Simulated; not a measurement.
# What PBE and r²SCAN cost for Ca3Yb

The system is a crystal of composition Ca3Yb. A run at the r²SCAN level (4 atoms, 10×10×10 k mesh) finished in 86 s, on 1 thread of an Arm Neoverse V2.

Starting cell: 4 atoms, space group I4/mmm, edges of 5.412 Å, angles of 131.8°, 131.8° and 70.6°, 21.59 Å³ per atom. Relaxation of cell and atoms, run with an electronic-structure code. Settings: plane waves to 420 eV with PAW; a 6×6×6 k mesh; no spin polarisation. PBE took 59 s on 1 thread of an Arm Neoverse V2. Result: relaxed volume 41.03 Å³/atom, no gap.

Another cell: 4 atoms, space group I4/mmm, edges of 6.693 Å, angles of 131.7°, 131.7° and 70.8°, 40.98 Å³ per atom. Single point with forces and stress, computed with an electronic-structure code. Settings: plane waves to 500 eV with PAW; a 10×10×10 k mesh; no spin polarisation. r²SCAN took 86 s on 1 thread of an Arm Neoverse V2. Result: no gap, pressure 0.3 GPa.

The r²SCAN run was launched with `dft run input.yaml --threads 1 --pin off --max-ram 2560MiB --backend cpu --events-out ev --progress --plain --runs-dir out`.

Each time is the wall time of a single run on a host shared with other jobs, which makes it rough. The program was a development build of December 2026, and later builds may differ in speed. Results belong to these settings; their convergence is not shown here.
